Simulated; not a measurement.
# In2H6O6: results and run times by method

In2H6O6 has 14 atoms, and is taken here with a charge of −1 and with spin multiplicity 2. A run at the PBE0-D4/def2-SVP level (166 basis functions) needed 6.5 s, on 4 threads of an Arm Neoverse V1.

Neighbour distances: In–In 3.33 Å, In–O 2.02 to 2.19 Å, O–H 0.98 Å. Single points, run with an electronic-structure code. Settings: def2-SVP (166 functions); unrestricted; no search from other starts; core potential. Each one ran with 4 threads of an Arm Neoverse V1.
- LDA (started from an earlier run): 2.2 s; energy −831.15025 hartree
- PBE-D4 (started from an earlier run): 4.2 s; energy −834.56153 hartree
- PBE0-D4: 6.5 s; energy −834.53656 hartree

No ratio to PBE-D4 is drawn for PBE0-D4, since the runs differ in settings. The highest filled level lies above zero in at least one run, where the extra charge is then held only by the finite basis.

The PBE0-D4 run was launched with `dft run in.yaml --threads 4 --pin off --events-out ev --progress --plain --max-ram 4787MiB`.

Times are wall-clock times, each measured once on a host shared with other jobs, which makes it rough. The program was a development build of December 2026, and later builds may differ in speed. The results hold for the settings shown, and need not be converged.
